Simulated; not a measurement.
# CH9NOSi2: results and run times by method

CH9NOSi2 (SMILES CN[SiH2][SiH2]O) has 14 atoms, and is taken here as neutral and with spin multiplicity 1. A run at the CCSD(T)/def2-TZVPP level (303 basis functions) took 24 min, on 4 threads of an Arm Neoverse N1.

Neighbour distances include: Si–Si 2.35 Å, Si–O 1.66 Å, Si–N 1.72 Å, C–N 1.45 Å. Single points, computed with an electronic-structure code. Hardware for each run: 4 threads of an Arm Neoverse N1.

| Method | Basis | Energy (hartree) | Correlation energy (hartree) | HOMO–LUMO gap (eV) | Dipole (D) | Wall time | Notes |
| --- | --- | --- | --- | --- | --- | --- | --- |
| LDA | def2-TZVPP (303 functions) | −748.89487 | – | 3.97 | – | 2.9 s |  |
| revPBE-D4 | def2-TZVPP (303 functions) | −752.47601 | – | 4.17 | – | 4.8 s |  |
| B97M-V | def2-TZVPP (303 functions) | −752.44582 | – | 4.63 | – | 22 s |  |
| r²SCAN-D4 | def2-TZVPP (303 functions) | −752.47982 | – | 4.70 | 1.68 | 10 s | also forces |
| HSE06-D4 | def2-TZVPP (303 functions) | −752.17027 | – | 5.50 | – | 8.5 s |  |
| LC-ωPBE | def2-TZVPP (303 functions) | −752.34740 | – | 11.14 | – | 6.5 s |  |
| PBE0-D4 | def2-TZVPP (303 functions) | −752.19336 | – | 6.28 | – | 8.0 s |  |
| PBE-QIDH | def2-TZVPP (303 functions) | −751.99362 | – | – | – | 13 s | 13 frozen orbitals |
| MP2 | def2-QZVPP (581 functions) | −751.40965 | −0.94510 | – | – | 58 s | 13 frozen orbitals |
| RPA@PBE | def2-TZVPP (303 functions) | −751.86918 | −1.49847 | – | – | 14 s | 13 frozen orbitals |
| CCSD(T) | def2-TZVPP (303 functions) | −751.40869 | −0.97107 | – | – | 24 min | 13 frozen orbitals |

With matching settings and hardware, PBE-QIDH/def2-TZVPP took about 4.5 times as long as LDA/def2-TZVPP, RPA@PBE/def2-TZVPP about 4.6 times and CCSD(T)/def2-TZVPP about 480 times. No ratio to LDA/def2-TZVPP is drawn for r²SCAN-D4/def2-TZVPP or MP2/def2-QZVPP, since the runs differ in settings.

The CCSD(T)/def2-TZVPP run was launched with `dft run in.yaml --threads 4 --pin off --events-out ev --progress --plain --max-ram 10444MiB`.

Each time is the wall time of a single run on a host shared with other jobs, which makes it rough. The program was a development build of December 2026, and later builds may differ in speed. Unless noted, its times include a search for a lower state from other starts. The results hold for the settings shown, and need not be converged.
